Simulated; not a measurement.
Timings for BaBrCl: PBE and r²SCAN

The system is a crystal of composition BaBrCl. A relaxation of cell and atoms at the r²SCAN+rVV10 level (6 atoms, 4×4×4 k mesh) took 1.7 min, on 2 threads of an Arm Neoverse V1. Every run below took under five minutes.

Starting cell: 6 atoms, space group P4/nmm, edges of 5.244, 5.239 and 7.419 Å, angles of 90°, 33.97 Å³ per atom. Relaxation of cell and atoms, run with an electronic-structure code. Further output: fields on a grid. Settings: plane waves to 500 eV with PAW; a 4×4×4 k mesh; no spin polarisation. r²SCAN+rVV10 took 1.7 min on 2 threads of an Arm Neoverse V1. Result: relaxed volume 34.85 Å³/atom, gap 5.12 eV.

Starting cell: 6 atoms, space group Pmmn, edges of 5.279, 5.385 and 7.587 Å, angles of 90°, 35.95 Å³ per atom. Relaxation of cell and atoms, run with an electronic-structure code. Settings: plane waves to 420 eV with PAW; a 4×4×4 k mesh; no spin polarisation. PBE took 40 s on 1 thread of an Intel Xeon Platinum 8488C (Sapphire Rapids). Result: relaxed volume 36.14 Å³/atom, gap 4.64 eV.

The r²SCAN+rVV10 run was launched with:
    dft run input.yaml --threads 2 --pin off --max-ram 2211MiB --backend cpu --events-out ev --progress --plain --runs-dir out

Times are wall-clock times, each measured once on a host shared with other jobs, which makes it rough. The times of the program are those of a development build of December 2026. Gaps are read on the k mesh, which can miss the band edges. The results hold for the settings shown, and need not be converged.
